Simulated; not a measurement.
NbSeF3: results and run times by method

NbSeF3 has 5 atoms, and is taken here with a charge of +1 and with spin multiplicity 2. A run at the PBE0-D4/def2-TZVP level (181 basis functions) finished in 58 s, on 4 threads of an Arm Neoverse V2, building on an earlier run. Every run below took under a minute.

Neighbour distances: Nb–Se 2.28 Å, Nb–F 1.85 Å. Single points, run with an electronic-structure code. Settings: def2-TZVP (181 functions); unrestricted; no search from other starts; core potential; started from an earlier run. Each run used 4 threads of an Arm Neoverse V2.

Method     Energy (hartree)  Wall time
PBE-D4     −2757.50273       16 s
r²SCAN-D4  −2758.00710       48 s
PBE0-D4    −2757.51025       58 s

No ratio to PBE-D4 is drawn for r²SCAN-D4 or PBE0-D4, because of a start from an earlier run.

The PBE0-D4 run was launched with:
    dft run in.yaml --threads 4 --pin off --events-out ev --progress --plain --max-ram 3916MiB

Times are wall-clock times, each measured once on a shared host, where other jobs can slow it. The program was a development build of December 2026, and later builds may differ in speed. The results hold for the settings shown, and need not be converged.
